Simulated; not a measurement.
# What r²SCAN and HSE06 cost for CdZnSe2

The system is a crystal of composition CdZnSe2. A run at the HSE06 level (16 atoms, 3×3×3 k mesh) took 81 s, on 16 threads of an Arm Neoverse V2. Every run below took under five minutes.

Cell: 16 atoms, space group Ima2, edges of 8.305 Å, angles of 60°, 25.32 Å³ per atom. Single points with analysis of states, run with an electronic-structure code. Settings: a 3×3×3 k mesh; no spin polarisation. Hardware for each run: 16 threads of an Arm Neoverse V2.

| Method | Basis | Gap (eV) | Wall time | Notes |
| --- | --- | --- | --- | --- |
| r²SCAN | PAW, 500 eV | 1.33 | 11 s |  |
| HSE06 | PAW, 420 eV | 1.83 | 81 s | also fields on a grid |

No cost ratio is given, since the runs differ in settings.

The HSE06 run was launched with `dft run input.yaml --threads 16 --pin off --max-ram 49152MiB --backend cpu --events-out ev --progress --plain --runs-dir out`.

Times are wall-clock times, each measured once on a shared host, where other jobs can slow it. The program was a development build of December 2026, and later builds may differ in speed. Gaps are read on the k mesh, which can miss the band edges. The results hold for the settings shown, and need not be converged.
